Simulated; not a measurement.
# How long does MP2 take for C2F3O?

C2F3O (SMILES O=[C+]C(F)(F)F) has 6 atoms, and is taken here with a charge of +1 and with spin multiplicity 1. A run at the MP2/def2-TZVPP level (186 basis functions) needed 14 s, on 1 thread of an Intel Xeon at 2.5 GHz (Skylake/Cascade Lake). Every run below took under a minute.

Neighbour distances: C–F 1.29 Å, C–O 1.11 Å, C–C 1.67 Å. Single points, run with an electronic-structure code. Each one ran with 1 thread of an Intel Xeon at 2.5 GHz (Skylake/Cascade Lake).
- PBE0 (def2-TZVPD, 234 functions; also forces): 26 s; energy −450.32642 hartree, HOMO–LUMO gap 9.99 eV
- MP2 (def2-TZVPP, 186 functions; 6 frozen orbitals): 14 s; energy −450.00194 hartree, correlation energy −1.24650 hartree
- CCSD(T) (def2-SVP, 84 functions; 6 frozen orbitals): 20 s; energy −449.19885 hartree, correlation energy −1.00763 hartree

No ratio to PBE0/def2-TZVPD is drawn for MP2/def2-TZVPP or CCSD(T)/def2-SVP, since the runs differ in settings.

Another geometry was used too. Neighbour distances: C–F 1.30 Å, C–O 1.10 Å, C–C 1.60 Å. Single point, computed with an electronic-structure code. Settings: def2-SVP (84 functions); no search from other starts. r²SCAN-D4 took 4.6 s on 1 thread of an Intel Xeon at 2.5 GHz (Skylake/Cascade Lake). Result: energy −450.02718 hartree, HOMO–LUMO gap 6.70 eV.

The MP2/def2-TZVPP run was launched with `dft run input.yaml --threads 1 --pin off --max-ram 2610MiB --events-out events.jsonl --progress --plain --runs-dir runs`.

Each time is the wall time of a single run on a host shared with other jobs, which makes it rough. The times of the program are those of a development build of December 2026. Unless noted, its times include a search for a lower state from other starts. The results hold for the settings shown, and need not be converged.
